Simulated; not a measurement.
# C2H3Al2 at 2 levels of theory: results, times and hardware

C2H3Al2 (SMILES C#[C][AlH][AlH]) has 7 atoms, and is taken here as neutral and with spin multiplicity 2. A run at the r²SCAN-D4/def2-SVP level (79 basis functions) took 6.9 s, on 1 thread of an Intel Xeon Platinum 8259CL (Cascade Lake). Every run below took under ten seconds.

Neighbour distances include: Al–Al 2.57 Å, Al–C 1.99 Å, C–C 1.22 Å, Al–H 1.65 to 1.67 Å. Single points, computed with an electronic-structure code. Settings: unrestricted. Hardware for each run: 1 thread of an Intel Xeon Platinum 8259CL (Cascade Lake).

| Method | Basis | Energy (hartree) | Wall time | Notes |
| --- | --- | --- | --- | --- |
| r²SCAN-D4 | def2-SVP (79 functions) | −562.39613 | 6.9 s | no search from other starts |
| HF | STO-3G (31 functions) | −554.32941 | 1.4 s |  |

No cost ratio is given, since the runs differ in settings. ⟨S²⟩ of the unrestricted determinant reaches 1.10, against 0.75 for a pure spin state.

The r²SCAN-D4/def2-SVP run was launched with `dft run input.yaml --threads 1 --pin off --max-ram 2610MiB --events-out events.jsonl --progress --plain --runs-dir runs`.

Each time is the wall time of a single run on a host shared with other jobs, which makes it rough. The program was a development build of December 2026, and later builds may differ in speed. Unless noted, its times include a search for a lower state from other starts. The results hold for the settings shown, and need not be converged.
